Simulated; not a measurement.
# The cost of calculations on Si30

The system is a supercell of composition Si30. A run at the HSE06 level (30 atoms, 1×1×1 shifted k mesh) took 25 s, on one NVIDIA H100 GPU and 2 threads of an AMD EPYC 7R13 (Zen 3), building on an earlier run.

Cell: 30 atoms, edges of 9.474 Å, angles of 109.5°, 21.82 Å³ per atom. Single points with forces, run with an electronic-structure code. Settings: a 1×1×1 shifted k mesh; no spin polarisation. Hardware for each run: one NVIDIA H100 GPU and 2 threads of an AMD EPYC 7R13 (Zen 3).

| Method | Basis | Gap (eV) | Largest force (eV/Å) | Wall time | Notes |
| --- | --- | --- | --- | --- | --- |
| LDA | PAW, 420 eV | 0.07 | 0.140 | 3.0 s |  |
| PBE | PAW, 550 eV | 0.08 | 0.017 | 3.0 s |  |
| r²SCAN | PAW, 500 eV | 0.12 | 0.179 | 3.0 s |  |
| HSE06 | PAW, 420 eV | – | 0.135 | 25 s | started from an earlier run; also populations and analysis of states |

No ratio to PBE is drawn for r²SCAN or HSE06, since the runs differ in settings. At one k point in this cell, the results of HSE06 may be off.

Times are wall-clock times, each measured once on a shared host, where other jobs can slow it. Other jobs may have used the GPU too. The times of the program are those of a development build of December 2026. Gaps lie between the cell's highest filled and lowest empty level on the k mesh. The 1×1×1 mesh is coarse, and a denser one would cost more. The results hold for the settings shown, and need not be converged.
